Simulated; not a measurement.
# In8 at 3 levels of theory: results, times and hardware

In8 has 8 atoms, and is taken here as neutral and with spin multiplicity 1. A run at the PBE0-D4/def2-TZVP level (400 basis functions) took 47 s, on 4 threads of an Arm Neoverse V1, building on an earlier run. Every run below took under a minute.

Neighbour distances: In–In 2.86 to 3.30 Å. Single points, computed with an electronic-structure code. Settings: def2-TZVP (400 functions); no search from other starts; core potential; started from an earlier run. Each run used 4 threads of an Arm Neoverse V1.

| Method | Energy (hartree) | HOMO–LUMO gap (eV) | Dipole (D) | Wall time | Notes |
| --- | --- | --- | --- | --- | --- |
| PBE-D4 | −1521.42170 | 0.65 | 0.91 | 16 s | also forces |
| r²SCAN-D4 | −1521.92349 | 0.82 | – | 29 s |  |
| PBE0-D4 | −1521.36780 | 1.67 | – | 47 s |  |

No ratio to PBE-D4 is drawn for r²SCAN-D4 or PBE0-D4, since the runs differ in settings.

The PBE0-D4 run was launched with `dft run in.yaml --threads 4 --pin off --events-out ev --progress --plain --max-ram 6963MiB`.

Times are wall-clock times, each measured once on a shared host, where other jobs can slow it. The times of the program are those of a development build of December 2026. The results hold for the settings shown, and need not be converged.
